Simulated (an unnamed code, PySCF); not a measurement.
# C3H3N3S at 4 levels of theory: results, times and hardware

C3H3N3S (SMILES N=Cc1ncsn1) has 10 atoms, and is taken here as neutral and with spin multiplicity 1. A run at the CCSD(T)/def2-SVP level (117 basis functions) finished in 15 s in the unnamed code, on 2 threads of an Intel Xeon at 2.7 GHz.

Neighbour distances include: N–S 1.67 Å, C–S 1.75 Å, C–N 1.28 to 1.38 Å, C–C 1.48 Å. Single points, computed with the unnamed code. Hardware for each run: 2 threads of an Intel Xeon at 2.7 GHz.

| Method | Basis | Energy (hartree) | Correlation energy (hartree) | Wall time | Notes |
| --- | --- | --- | --- | --- | --- |
| MP2 | def2-TZVPP (270 functions) | −677.54228 | −1.23812 | 11 s | 11 frozen orbitals |
| CCSD(T) | def2-SVP (117 functions) | −676.91736 | −1.08177 | 15 s | 11 frozen orbitals |

No ratio is drawn from the two times, since the runs differ in settings.

Another geometry was used too. Neighbour distances include: N–S 1.62 Å, C–S 1.74 Å, C–N 1.26 to 1.36 Å, C–C 1.46 Å. TDDFT calculation with polarisability and fields on a grid, computed with PySCF 2.14.0 (with in-house routines). Settings: def2-SVPD (171 functions); density fitting; PBE0 (6 singlets and 2 triplets). Result: lowest singlet excitation 4.24 eV, HOMO–LUMO gap 5.77 eV.

Neighbour distances include: N–S 1.62 Å, C–S 1.74 Å, C–N 1.26 to 1.36 Å, C–C 1.46 Å. Single point, run with the unnamed code. Settings: def2-SVP (117 functions); no search from other starts. r²SCAN-D4 took 1.8 s on 2 threads of an Intel Xeon at 2.7 GHz. Result: energy −678.02465 hartree.

The CCSD(T)/def2-SVP run was launched with `dft run input.yaml --threads 2 --pin off --max-ram 4350MiB --events-out events.jsonl --progress --plain --runs-dir runs`.

Each time is the wall time of a single run on a host shared with other jobs, which makes it rough. The unnamed code was a development build of December 2026, and later builds may differ in speed. Unless noted, its times include a search for a lower state from other starts. Results belong to these settings; their convergence is not shown here.
